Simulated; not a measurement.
# Timings for Te4: PBE, PBE0 and more

Te4 has 4 atoms, and is taken here with a charge of +2 and with spin multiplicity 3, which need not be its ground state. A run at the PBE0-D4/def2-TZVP level (200 basis functions) needed 31 s, on 4 threads of an Arm Neoverse V1. Every run below took under a minute.

Neighbour distances: Te–Te 2.75 Å. Single points, computed with an electronic-structure code. Settings: def2-TZVP (200 functions); unrestricted; no search from other starts; core potential. Hardware for each run: 4 threads of an Arm Neoverse V1.
- PBE-D4 (started from an earlier run): 11 s; energy −1071.47565 hartree
- r²SCAN-D4 (started from an earlier run): 34 s; energy −1071.89327 hartree
- PBE0-D4: 31 s; energy −1071.52415 hartree

No ratio to PBE-D4 is drawn for r²SCAN-D4 or PBE0-D4, because of different settings or a start from an earlier run.

The PBE0-D4 run was launched with `dft run in.yaml --threads 4 --pin off --events-out ev --progress --plain --max-ram 3916MiB`.

Times are wall-clock times, each measured once on a host shared with other jobs, which makes it rough. The program was a development build of December 2026, and later builds may differ in speed. The results hold for the settings shown, and need not be converged.
